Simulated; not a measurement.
SbCl3: results and run times by method

SbCl3 has 4 atoms, and is taken here with a charge of +1 and with spin multiplicity 2. A run at the CCSD(T)/def2-SVPD level (113 basis functions) needed 2.3 min, on 1 thread of an Arm Neoverse V1. Every run below took under five minutes.

Neighbour distances: Sb–Cl 2.33 Å. Single points, run with an electronic-structure code. Settings: def2-SVPD (113 functions); unrestricted; core potential. Each one ran with 1 thread of an Arm Neoverse V1.

Method   Energy (hartree)  Correlation energy (hartree)  Wall time  Notes
PBE      −1619.61269       –                             58 s
revPBE   −1619.97111       –                             56 s
r²SCAN   −1620.17894       –                             2.5 min
HF       −1617.07953       –                             25 s
B3LYP    −1620.28654       –                             86 s
BHLYP    −1620.09079       –                             43 s
PBE0     −1619.71879       –                             38 s
MP2      −1617.61461       −0.53507                      33 s       19 frozen orbitals
CCSD(T)  −1617.67747       −0.59794                      2.3 min    19 frozen orbitals

No ratio to PBE is drawn for the higher levels, because of different settings or searches for a lower state. MP2 gives 89 % of the correlation energy of CCSD(T).

The CCSD(T) run was launched with:
    dft run run.yaml --threads 1 --pin off --max-ram 2610MiB --events-out events.jsonl --progress --plain --runs-dir runs

Times are wall-clock times, each measured once on a shared host, where other jobs can slow it. The program was a development build of December 2026, and later builds may differ in speed. Unless noted, its times include a search for a lower state from other starts. Results belong to these settings; their convergence is not shown here.
